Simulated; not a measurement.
# C2H10N2Si at 3 levels of theory: results, times and hardware

C2H10N2Si has 15 atoms, and is taken here with a charge of +1 and with spin multiplicity 2. A run at the B2GP-PLYP/6-31++G** level (154 basis functions) needed 7.0 s, on 4 threads of an Intel Xeon 6975P-C (Granite Rapids).

Neighbour distances: Si–N 1.72 Å, Si–C 1.87 Å, N–H 1.01 Å, C–H 1.09 Å. Single points, run with an electronic-structure code. Settings: unrestricted. Each run used 4 threads of an Intel Xeon 6975P-C (Granite Rapids).
- PBE (x2c-TZVPPall, 306 functions; density fitting): 4.6 s; energy −481.39787 hartree
- B3LYP5 (ANO-RCC-VTZP, 294 functions): 11 s; energy −481.64879 hartree
- B2GP-PLYP (6-31++G**, 154 functions; 9 frozen orbitals; density fitting; also forces): 7.0 s; energy −480.55040 hartree

No ratio to PBE/x2c-TZVPPall is drawn for B3LYP5/ANO-RCC-VTZP or B2GP-PLYP/6-31++G**, since the runs differ in settings.

The B2GP-PLYP/6-31++G** run was launched with `dft run in.yaml --threads 4 --pin off --events-out ev --progress --plain --max-ram 10444MiB`.

Times are wall-clock times, each measured once on a shared host, where other jobs can slow it. The times of the program are those of a development build of December 2026. Unless noted, its times include a search for a lower state from other starts. The results hold for the settings shown, and need not be converged.
